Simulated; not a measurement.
# How long does r²SCAN take for CH4BrGaSi?

CH4BrGaSi has 8 atoms, and is taken here as neutral and with spin multiplicity 1. A run at the r²SCAN-D4/def2-SVP level (116 basis functions) finished in 4.5 s, on 2 threads of an AMD EPYC 7R43 (Zen 3).

Neighbour distances include: Ga–Br 2.83 Å, Si–Br 2.44 Å, Ga–C 2.35 Å, Si–C 1.84 Å. Single points, run with an electronic-structure code. Hardware for each run: 2 threads of an AMD EPYC 7R43 (Zen 3).

| Method | Basis | Energy (hartree) | HOMO–LUMO gap (eV) | Wall time | Notes |
| --- | --- | --- | --- | --- | --- |
| r²SCAN-D4 | def2-SVP (116 functions) | −4828.29958 | 3.19 | 4.5 s | no search from other starts |
| HF | STO-3G (54 functions) | −4770.85710 | – | 4.2 s |  |

No cost ratio is given, since the runs differ in settings.

The r²SCAN-D4/def2-SVP run was launched with `dft run input.yaml --threads 2 --pin off --max-ram 4350MiB --events-out events.jsonl --progress --plain --runs-dir runs`.

Each time is the wall time of a single run on a host shared with other jobs, which makes it rough. The program was a development build of December 2026, and later builds may differ in speed. Unless noted, its times include a search for a lower state from other starts. The results hold for the settings shown, and need not be converged.
